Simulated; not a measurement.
# How long does r²SCAN take for CH3AlFGe?

CH3AlFGe (SMILES [F][Al]1[CH2][GeH]1) has 7 atoms, and is taken here as neutral and with spin multiplicity 2. A run at the r²SCAN-D4/def2-SVP level (93 basis functions) finished in 3.6 s, on 2 threads of an Intel Xeon Platinum 8375C (Ice Lake). Every run below took under ten seconds.

Neighbour distances include: Al–Ge 2.45 Å, Ge–C 2.12 Å, Al–F 1.66 Å, Al–C 2.00 Å. Single points, computed with an electronic-structure code. Settings: unrestricted. Hardware for each run: 2 threads of an Intel Xeon Platinum 8375C (Ice Lake).
- r²SCAN-D4 (def2-SVP, 93 functions; no search from other starts): 3.6 s; energy −2458.64697 hartree
- HF (STO-3G, 40 functions): 0.59 s; energy −2427.86815 hartree

No ratio is drawn from the two times, since the runs differ in settings.

The r²SCAN-D4/def2-SVP run was launched with `dft run input.yaml --threads 2 --pin off --max-ram 4350MiB --events-out events.jsonl --progress --plain --runs-dir runs`.

Times are wall-clock times, each measured once on a host shared with other jobs, which makes it rough. The program was a development build of December 2026, and later builds may differ in speed. Unless noted, its times include a search for a lower state from other starts. Results belong to these settings; their convergence is not shown here.
